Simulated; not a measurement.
# GaSi2H7: results and run times by method

GaSi2H7 has 10 atoms, and is taken here with a charge of +1 and with spin multiplicity 2. A run at the PBE0/def2-TZVPD level (203 basis functions) finished in 17 s, on 2 threads of an AMD EPYC 7R43 (Zen 3).

Neighbour distances: Ga–Si 2.40 Å, Si–Si 2.35 Å, Ga–H 1.57 Å, Si–H 1.50 Å. Single point, run with an electronic-structure code. Settings: def2-TZVPD (203 functions); unrestricted. PBE0 took 17 s on 2 threads of an AMD EPYC 7R43 (Zen 3). Result: energy −2507.19312 hartree.

Another geometry was used too. Neighbour distances: Ga–Si 2.55 Å, Si–Si 2.13 Å, Ga–H 1.59 to 1.64 Å, Si–H 1.46 to 1.61 Å. The geometry need not be a minimum. Single point with forces, computed with an electronic-structure code. Settings: STO-3G (43 functions); unrestricted. LC-ωPBE took 7.5 s on 2 threads of an Arm Neoverse V2. Result: energy −2477.93349 hartree.

The PBE0/def2-TZVPD run was launched with `dft run input.yaml --threads 2 --pin off --max-ram 4350MiB --events-out events.jsonl --progress --plain --runs-dir runs`.

Times are wall-clock times, each measured once on a host shared with other jobs, which makes it rough. The program was a development build of December 2026, and later builds may differ in speed. Unless noted, its times include a search for a lower state from other starts. The results hold for the settings shown, and need not be converged.
